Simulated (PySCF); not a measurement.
# How long does PBE0 take for C7H4F2O?

C7H4F2O (SMILES C#CC#CC=COC(F)F) has 14 atoms, and is taken here as neutral and with spin multiplicity 1. A TDDFT calculation at the PBE0/def2-SVPD level (241 basis functions) needed 46 s in PySCF, on 1 thread of an Arm Neoverse V2. Every run below took under a minute.

Neighbour distances: C–F 1.34 to 1.36 Å, C–O 1.35 to 1.37 Å, C–C 1.21 to 1.40 Å, C–H 1.05 to 1.11 Å. TDDFT calculations with polarisability, computed with PySCF 2.14.0 (with in-house routines). Settings: def2-SVPD (241 functions); density fitting. Each run used 1 thread of an Arm Neoverse V2.
- LDA (3 singlets and 2 triplets): 32 s; lowest singlet excitation 3.94 eV, HOMO–LUMO gap 3.35 eV
- B97-D (1 singlet and 2 triplets; continuum solvent, benzene): 26 s; lowest singlet excitation 4.05 eV, HOMO–LUMO gap 3.45 eV
- PBE0 (6 singlets and 2 triplets): 46 s; lowest singlet excitation 4.27 eV, HOMO–LUMO gap 5.21 eV

No ratio to LDA is drawn for PBE0, since the runs differ in settings.

Each time is the wall time of a single run on a shared host, where other jobs can slow it. The results hold for the settings shown, and need not be converged.
